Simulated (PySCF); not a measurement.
# Timings for C7H12O: ωB97X-D and PBE0

C7H12O (SMILES C=CC(=O)C(C)(C)C) has 20 atoms, and is taken here as neutral and with spin multiplicity 1. A run at the PBE0/def2-SVPD level (259 basis functions) finished in 20 s in PySCF, on 1 thread of an Arm Neoverse V2. Every run below took under a minute.

Neighbour distances: C–O 1.21 Å, C–C 1.34 to 1.54 Å, C–H 1.09 to 1.10 Å. NMR calculation, computed with PySCF 2.14.0 (with in-house routines). Settings: pcSseg-1 (196 functions); density fitting; continuum solvent, chloroform. ωB97X-D took 31 s on 1 thread of an Arm Neoverse V2. Result: mean C shielding 94.0 ppm, mean H shielding 28.80 ppm, HOMO–LUMO gap 9.40 eV.

The geometry is the same as above. Single point, computed with PySCF 2.14.0 (with in-house routines). Settings: def2-SVPD (259 functions); density fitting; continuum solvent, chloroform. PBE0 took 20 s on 1 thread of an Arm Neoverse V2. Result: energy −348.52507 hartree, HOMO–LUMO gap 5.65 eV, dipole 4.04 D.

Times are wall-clock times, each measured once on a shared host, where other jobs can slow it. Results belong to these settings; their convergence is not shown here.
